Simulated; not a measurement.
How long does HSE06 take for InAl3N4?

The system is a periodic cell of composition InAl3N4. A run at the HSE06 level (96 atoms, 1×1×1 k mesh) finished in 5.1 min, on 7 threads of an Arm Neoverse V2.

Cell: 96 atoms, space group P1, edges of 9.636, 11.128 and 10.372 Å, angles of 90°, 11.58 Å³ per atom. Single point with forces, populations and analysis of states, run with an electronic-structure code. Settings: plane waves to 420 eV with PAW; a 1×1×1 k mesh; no spin polarisation. HSE06 took 5.1 min on 7 threads of an Arm Neoverse V2. Result: gap 3.48 eV, largest force 0.201 eV/Å.

Starting cell: 96 atoms, space group P1, edges of 9.659, 11.153 and 10.332 Å, angles of 90°, 11.59 Å³ per atom. Relaxation of the atoms and part of the cell, run with an electronic-structure code. Further output: populations. Settings: plane waves to 420 eV with PAW; a 1×1×1 shifted k mesh; no spin polarisation; symmetry off. PBEsol took 95 s on 7 threads of an Arm Neoverse V2. Result: relaxed volume 11.58 Å³/atom, gap 3.03 eV.

Times are wall-clock times, each measured once on a host shared with other jobs, which makes it rough. The times of the program are those of a development build of December 2026. Gaps are read on the k mesh, which can miss the band edges. Results belong to these settings; their convergence is not shown here.
